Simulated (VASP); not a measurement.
# Mg3Te2O: results and run times by method

The system is a crystal of composition Mg3Te2O. A run at the r²SCAN level (6 atoms, 6×6×4 k mesh) finished in 10 min in VASP, with 1 MPI rank on an AMD EPYC (Zen 5).

Cell: 6 atoms, space group P-62m, edges of 7.261, 7.261 and 6.387 Å, angles of 90°, 90° and 120°, 48.61 Å³ per atom. Single points with forces and stress, computed with VASP 6.6.1. Settings: no spin polarisation. Hardware for each run: 1 MPI rank on an AMD EPYC (Zen 5).

| Method | Basis | k mesh | Gap (eV) | Pressure (GPa) | Largest force (eV/Å) | Wall time | Notes |
| --- | --- | --- | --- | --- | --- | --- | --- |
| PBE | PAW (Mg, O, Te), 600 eV | 6×6×6 | 1.54 | 0.0 | 0.008 | 3.3 min |  |
| r²SCAN | PAW (Mg, O, Te), 660 eV | 6×6×4 | 2.05 | −0.6 | 0.103 | 10 min | also fields on a grid |

No ratio is drawn from the two times, since the runs differ in settings. The time of r²SCAN includes a first step with PBE, which took 2.3 min.

Each step of the r²SCAN run was launched with `mpirun -np 1 vasp_std > vasp.out`.

Each time is the wall time of a single run on a shared host, where other jobs can slow it. Gaps are read on the k mesh, which can miss the band edges. The results hold for the settings shown, and need not be converged.
